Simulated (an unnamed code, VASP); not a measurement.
# The cost of calculations on LaB2C2

The system is a crystal of composition LaB2C2.

Cell: 10 atoms, space group P4/mbm, edges of 5.399, 5.399 and 3.992 Å, angles of 90°, 11.64 Å³ per atom. Single points with forces, stress and populations, computed with the unnamed code. Settings: a 6×6×6 k mesh; no spin polarisation. Each one ran with 4 threads of an Arm Neoverse N1.

| Method | Basis | Gap (eV) | Pressure (GPa) | Largest force (eV/Å) | Wall time | Notes |
| --- | --- | --- | --- | --- | --- | --- |
| LDA | PAW, 420 eV | none | −7.4 | 0.026 | 7.6 s |  |
| PBEsol | PAW, 420 eV | none | −3.7 | 0.043 | 7.7 s |  |
| r²SCAN | PAW, 500 eV | none | −0.5 | 0.024 | 17 s | also fields on a grid |

No ratio to LDA is drawn for r²SCAN, since the runs differ in settings.

Another cell: 10 atoms, space group P4/mbm, edges of 5.432, 5.432 and 3.980 Å, angles of 90°, 11.74 Å³ per atom. Single point with forces and stress, run with VASP 6.6.1. Settings: plane waves to 520 eV with PAW (B, C, La); a 2×2×3 k mesh; no spin polarisation; HSE06 (PRECFOCK = Fast). Result: no gap, pressure −4.7 GPa, largest force 0.251 eV/Å.

HSE06 includes a first step with PBE.

Each step of the HSE06 run was launched with `mpirun -np 1 vasp_std > vasp.out`.

Each time is the wall time of a single run on a shared host, where other jobs can slow it. The times of the unnamed code are those of a development build of December 2026. The 2×2×3 mesh is coarse, and a denser one would cost more. The results hold for the settings shown, and need not be converged.
